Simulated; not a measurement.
How long does CCSD(T) take for CHBNaO?

CHBNaO has 5 atoms, and is taken here with a charge of −1 and with spin multiplicity 1. A run at the CCSD(T)/def2-TZVPPD level (166 basis functions) finished in 58 s, on 2 threads of an Intel Xeon Platinum 8488C (Sapphire Rapids). Every run below took under a minute.

Neighbour distances include: Na–O 2.28 Å, Na–C 2.29 Å, Na–B 2.85 Å, B–O 1.37 Å. Single points, run with an electronic-structure code. Settings: def2-TZVPPD (166 functions). Each run used 2 threads of an Intel Xeon Platinum 8488C (Sapphire Rapids).

Method     Energy (hartree)  Correlation energy (hartree)  HOMO–LUMO gap (eV)  Wall time  Notes
PBE-D4     −300.77757        –                             –                   4.8 s
r²SCAN-D4  −300.94403        –                             –                   7.5 s
B3LYP-D4   −301.07413        –                             –                   8.0 s
PBE0-D4    −300.77648        –                             1.05                5.5 s
ωB97M-V    −300.97475        –                             –                   11 s
CCSD(T)    −300.52142        −0.75810                      –                   58 s       4 frozen orbitals

With matching settings and hardware, r²SCAN-D4 took about 1.6 times as long as PBE-D4, ωB97M-V about 2.3 times and CCSD(T) about 12 times. The highest filled level lies above zero in at least one run, where the extra charge is then held only by the finite basis.

The CCSD(T) run was launched with:
    dft run in.yaml --threads 2 --pin off --events-out ev --progress --plain --max-ram 4352MiB

Each time is the wall time of a single run on a shared host, where other jobs can slow it. The times of the program are those of a development build of December 2026. Unless noted, its times include a search for a lower state from other starts. Results belong to these settings; their convergence is not shown here.
